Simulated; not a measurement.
# C3H9F4HfN at 8 levels of theory: results, times and hardware

C3H9F4HfN has 18 atoms, and is taken here as neutral and with spin multiplicity 1. A run at the CCSD(T)/def2-TZVPP level took 27 s, on one NVIDIA H100 GPU and 4 threads of an AMD EPYC 7R13 (Zen 3). Every run below took under a minute.

Neighbour distances: Hf–F 1.92 to 1.93 Å, Hf–N 2.44 Å, C–N 1.47 Å, C–H 1.10 to 1.11 Å. Single points, computed with an electronic-structure code. Settings: def2-TZVPP; core potential. Each run used one NVIDIA H100 GPU and 4 threads of an AMD EPYC 7R13 (Zen 3).

| Method | Energy (hartree) | Dipole (D) | Wall time | Notes |
| --- | --- | --- | --- | --- |
| PBE-D4 | −621.92893 | 5.26 | 4.0 s | also forces |
| r²SCAN-D4 | −622.27532 | 5.39 | 5.0 s | also forces |
| B3LYP-D4 | −622.56008 | 5.46 | 4.3 s | also forces |
| PBE0-D4 | −621.91230 | 5.49 | 2.9 s | also forces |
| ωB97M-V | −622.24924 | 5.48 | 5.1 s | also forces |
| B2PLYP | −622.04570 | – | 4.0 s |  |
| MP2 | −621.24030 | – | 3.8 s |  |
| CCSD(T) | −621.34609 | – | 27 s |  |

No ratio to PBE-D4 is drawn for the higher levels, because of different settings or a GPU on a shared host.

Each time is the wall time of a single run on a shared host, where other jobs can slow it. Other jobs may have used the GPU too. The times of the program are those of a development build of December 2026. Unless noted, its times include a search for a lower state from other starts. Results belong to these settings; their convergence is not shown here.
